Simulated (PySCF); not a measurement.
# C7H8O2P: results and run times by method

C7H8O2P (SMILES C#CP(=O)([O-])C1=CCCC1) has 18 atoms, and is taken here with a charge of −1 and with spin multiplicity 1. An NMR calculation at the PBE0/pcSseg-1 level (217 basis functions) took 38 s in PySCF, on 1 thread of an Arm Neoverse V1. Every run below took under a minute.

Neighbour distances: P–O 1.50 to 1.51 Å, C–P 1.83 to 1.84 Å, C–C 1.22 to 1.54 Å, C–H 1.07 to 1.11 Å. NMR calculations, computed with PySCF 2.14.0 (with in-house routines). Settings: pcSseg-1 (217 functions); density fitting. Each one ran with 1 thread of an Arm Neoverse V1.

| Method | Mean C shielding (ppm) | Mean H shielding (ppm) | HOMO–LUMO gap (eV) | Wall time | Notes |
| --- | --- | --- | --- | --- | --- |
| PBE0 | 101.2 | 28.47 | 6.64 | 38 s | continuum solvent, water |
| WP04 | 91.3 | 29.30 | 5.15 | 39 s |  |

No cost ratio is given, since the runs differ in settings.

Times are wall-clock times, each measured once on a host shared with other jobs, which makes it rough. The results hold for the settings shown, and need not be converged.
